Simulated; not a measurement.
# Timings for C2HGeN: HF and r²SCAN

C2HGeN has 5 atoms, and is taken here with a charge of +1 and with spin multiplicity 2. A run at the r²SCAN-D4/def2-SVP level (79 basis functions) finished in 2.8 s, on 2 threads of an Arm Neoverse V1.

Neighbour distances: Ge–C 1.98 to 2.44 Å, C–N 1.17 Å, C–C 1.38 Å, C–H 1.09 Å. Single points, run with an electronic-structure code. Settings: unrestricted. Hardware for each run: 2 threads of an Arm Neoverse V1.
- r²SCAN-D4 (def2-SVP, 79 functions; no search from other starts): 2.8 s; energy −2207.72088 hartree
- HF (STO-3G, 34 functions): 0.93 s; energy −2180.57393 hartree

No cost ratio is given, since the runs differ in settings. ⟨S²⟩ of the unrestricted determinant reaches 1.08, against 0.75 for a pure spin state.

The r²SCAN-D4/def2-SVP run was launched with `dft run input.yaml --threads 2 --pin off --max-ram 4350MiB --events-out events.jsonl --progress --plain --runs-dir runs`.

Each time is the wall time of a single run on a shared host, where other jobs can slow it. The times of the program are those of a development build of December 2026. Unless noted, its times include a search for a lower state from other starts. The results hold for the settings shown, and need not be converged.
